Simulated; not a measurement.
# How long does PBE0 take for C14H10CoN2O8?

C14H10CoN2O8 has 35 atoms, and is taken here with a charge of −1 and with spin multiplicity 3, which need not be its ground state. A run at the PBE0-D4/def2-TZVP level (849 basis functions) took 39 s, on one NVIDIA H100 GPU and 2 threads of an AMD EPYC 7R13 (Zen 3). Every run below took under a minute.

Neighbour distances include: Co–O 2.03 to 2.10 Å, Co–N 2.13 Å, C–O 1.24 to 1.31 Å, C–N 1.35 Å. Single points, run with an electronic-structure code. Settings: def2-TZVP (849 functions); unrestricted; no search from other starts; density fitting. Each run used one NVIDIA H100 GPU and 2 threads of an AMD EPYC 7R13 (Zen 3).
- PBE-D4 (started from an earlier run): 17 s; energy −2632.74734 hartree
- r²SCAN-D4 (started from an earlier run): 49 s; energy −2633.68653 hartree
- PBE0-D4: 39 s; energy −2632.69169 hartree

No ratio to PBE-D4 is drawn for r²SCAN-D4 or PBE0-D4, because of different settings or a start from an earlier run. ⟨S²⟩ of the unrestricted determinant reaches 2.63, against 2.00 for a pure spin state.

The PBE0-D4 run was launched with `dft run in.yaml --threads 2 --pin off --events-out ev --progress --plain --max-ram 32768MiB --backend cuda --devices 0, --max-vram 18GiB`.

Times are wall-clock times, each measured once on a host shared with other jobs, which makes it rough. Other jobs may have used the GPU too. The program was a development build of December 2026, and later builds may differ in speed. The results hold for the settings shown, and need not be converged.
